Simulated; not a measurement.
# CH4Si2: results and run times by method

CH4Si2 has 7 atoms, and is taken here with a charge of −1 and with spin multiplicity 2. A run at the r²SCAN-D4/def2-SVPD level (100 basis functions) finished in 2.8 s, on 2 threads of an Arm Neoverse V2. Every run below took under ten seconds.

Neighbour distances: Si–Si 2.39 Å, Si–C 1.81 Å, Si–H 1.52 Å. Single points, computed with an electronic-structure code. Settings: unrestricted. Hardware for each run: 2 threads of an Arm Neoverse V2.
- r²SCAN-D4 (def2-SVPD, 100 functions; no search from other starts): 2.8 s; energy −619.08525 hartree
- HF (STO-3G, 27 functions): 0.30 s; energy −610.49909 hartree

No cost ratio is given, since the runs differ in settings.

The r²SCAN-D4/def2-SVPD run was launched with `dft run input.yaml --threads 2 --pin off --max-ram 4350MiB --events-out events.jsonl --progress --plain --runs-dir runs`.

Each time is the wall time of a single run on a host shared with other jobs, which makes it rough. The program was a development build of December 2026, and later builds may differ in speed. Unless noted, its times include a search for a lower state from other starts. The results hold for the settings shown, and need not be converged.
